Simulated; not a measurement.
# The cost of calculations on CH2FSi2

CH2FSi2 (SMILES C=[Si]=[Si]F) has 6 atoms, and is taken here as neutral and with spin multiplicity 2. A run at the r²SCAN-D4/def2-SVP level (74 basis functions) needed 5.1 s, on 1 thread of an Arm Neoverse V1. Every run below took under ten seconds.

Neighbour distances: Si–Si 2.22 Å, Si–F 1.69 Å, Si–C 1.77 Å, C–H 1.08 Å. Single points, computed with an electronic-structure code. Settings: unrestricted. Hardware for each run: 1 thread of an Arm Neoverse V1.
- r²SCAN-D4 (def2-SVP, 74 functions; no search from other starts): 5.1 s; energy −717.63866 hartree
- HF (STO-3G, 30 functions): 0.99 s; energy −707.65171 hartree

No cost ratio is given, since the runs differ in settings. ⟨S²⟩ of the unrestricted determinant reaches 1.48, against 0.75 for a pure spin state.

The r²SCAN-D4/def2-SVP run was launched with `dft run input.yaml --threads 1 --pin off --max-ram 2610MiB --events-out events.jsonl --progress --plain --runs-dir runs`.

Times are wall-clock times, each measured once on a host shared with other jobs, which makes it rough. The program was a development build of December 2026, and later builds may differ in speed. Unless noted, its times include a search for a lower state from other starts. The results hold for the settings shown, and need not be converged.
